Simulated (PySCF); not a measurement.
# C6H14Ge: results and run times by method

C6H14Ge (SMILES [CH3][GeH]1[CH2]CCC[CH2]1) has 21 atoms, and is taken here as neutral and with spin multiplicity 1. An NMR calculation at the PBE0/pcSseg-1 level (213 basis functions) finished in 61 s in PySCF, on 1 thread of an Intel Xeon at 2.7 GHz. Every run below took under five minutes.

Neighbour distances: Ge–C 1.96 Å, C–C 1.53 Å, Ge–H 1.55 Å, C–H 1.10 to 1.11 Å. NMR calculations, computed with PySCF 2.14.0 (with in-house routines). Settings: pcSseg-1 (213 functions); density fitting. Each run used 1 thread of an Intel Xeon at 2.7 GHz.

| Method | Mean C shielding (ppm) | Mean H shielding (ppm) | HOMO–LUMO gap (eV) | Wall time | Notes |
| --- | --- | --- | --- | --- | --- |
| KT2 | 163.3 | 29.83 | 6.49 | 80 s |  |
| PBE0 | 167.1 | 30.04 | 8.58 | 61 s | continuum solvent, chloroform |

No ratio is drawn from the two times, since the runs differ in settings.

Each time is the wall time of a single run on a host shared with other jobs, which makes it rough. Results belong to these settings; their convergence is not shown here.
